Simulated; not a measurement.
# NaAlSi2H3Br: results and run times by method

NaAlSi2H3Br has 8 atoms, and is taken here as neutral and with spin multiplicity 1. A run at the r²SCAN-D4/def2-SVP level (116 basis functions) finished in 3.6 s, on 2 threads of an Arm Neoverse V1. Every run below took under ten seconds.

Neighbour distances include: Al–Br 2.24 Å, Si–Si 2.25 Å, Al–Si 2.53 to 2.56 Å, Na–Si 3.20 Å. Single points, computed with an electronic-structure code. Each one ran with 2 threads of an Arm Neoverse V1.

| Method | Basis | Energy (hartree) | Wall time | Notes |
| --- | --- | --- | --- | --- |
| r²SCAN-D4 | def2-SVP (116 functions) | −3558.83840 | 3.6 s | no search from other starts |
| HF | STO-3G (57 functions) | −3516.27922 | 0.38 s |  |

No ratio is drawn from the two times, since the runs differ in settings.

The r²SCAN-D4/def2-SVP run was launched with `dft run input.yaml --threads 2 --pin off --max-ram 4350MiB --events-out events.jsonl --progress --plain --runs-dir runs`.

Times are wall-clock times, each measured once on a host shared with other jobs, which makes it rough. The times of the program are those of a development build of December 2026. Unless noted, its times include a search for a lower state from other starts. Results belong to these settings; their convergence is not shown here.
